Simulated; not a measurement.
# CaMnO3 at 3 levels of theory: results, times and hardware

The system is a crystal of composition CaMnO3. A run at the r²SCAN level (10 atoms, 12×12×8 k mesh) took 10 min, on 1 thread of an Arm Neoverse V2.

Cell: 10 atoms, space group P6_3/mmc, edges of 5.286, 5.286 and 4.867 Å, angles of 90°, 90° and 120°, 11.78 Å³ per atom. Single points with populations, computed with an electronic-structure code. Settings: a 12×12×8 k mesh; spin-polarised. Each one ran with 1 thread of an Arm Neoverse V2.

| Method | Basis | Gap (eV) | Pressure (GPa) | Largest force (eV/Å) | Net moment (μB) | Wall time | Notes |
| --- | --- | --- | --- | --- | --- | --- | --- |
| PBE | PAW, 420 eV | 0.15 | – | – | 6.00 | 79 s | started from an earlier run; also analysis of states |
| PBEsol | PAW, 420 eV | none | −5.8 | 0.324 | 6.00 | 5.9 min | also forces, stress, bands on a path, DOS, Bader charges and fields on a grid |
| r²SCAN | PAW, 500 eV | 1.20 | −4.4 | 0.364 | 6.00 | 10 min | also forces, stress, bands on a path, DOS, Bader charges and fields on a grid |

No ratio to PBE is drawn for r²SCAN, since the runs differ in settings.

The r²SCAN run was launched with `dft run input.yaml --threads 1 --pin off --max-ram 2560MiB --backend cpu --events-out ev --progress --plain --runs-dir out`.

Times are wall-clock times, each measured once on a shared host, where other jobs can slow it. The program was a development build of December 2026, and later builds may differ in speed. With spin, its times can include a search for a lower state. Gaps are read on the k mesh, which can miss the band edges. Some runs may not have reached the lowest state. The results hold for the settings shown, and need not be converged.
